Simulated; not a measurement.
# How long does HSE06 take for LiBe32S32?

The system is a supercell of composition LiBe32S32. A run at the HSE06 level (65 atoms, 1×1×1 shifted k mesh) took 16 s, on one NVIDIA GB200 GPU and 8 threads of an Arm Neoverse V2. Every run below took under a minute.

Cell: 65 atoms, edges of 9.676 Å, angles of 90°, 13.94 Å³ per atom. Single point with forces, populations and analysis of states, run with an electronic-structure code. Settings: plane waves to 420 eV with PAW; a 1×1×1 shifted k mesh; spin-polarised; symmetry off. HSE06 took 16 s on one NVIDIA GB200 GPU and 8 threads of an Arm Neoverse V2. Result: largest force 0.062 eV/Å.

At one k point in this cell, the results of HSE06 may be off.

Starting cell: 65 atoms, edges of 9.676 Å, angles of 90°, 13.94 Å³ per atom. Its atoms' positions may differ from those above. Relaxation of the atoms, computed with an electronic-structure code. Further output: populations. Settings: plane waves to 420 eV with PAW; a 1×1×1 shifted k mesh; spin-polarised; symmetry off. PBEsol took 4.5 s on one NVIDIA GB200 GPU and 8 threads of an Arm Neoverse V2. Result: gap 0.15 eV, net moment 1.00 μB.

The HSE06 run was launched with `dft run in.yaml --threads 8 --pin off --max-ram 118750MiB --runs-dir r --events-out ev --progress --plain --backend cuda --devices 0, --max-vram 170GiB`.

Times are wall-clock times, each measured once on a shared host, where other jobs can slow it. Other jobs may have used the GPU too. The times of the program are those of a development build of December 2026. With spin, its times can include a search for a lower state. Gaps lie between the cell's highest filled and lowest empty level on the k mesh. The results hold for the settings shown, and need not be converged.
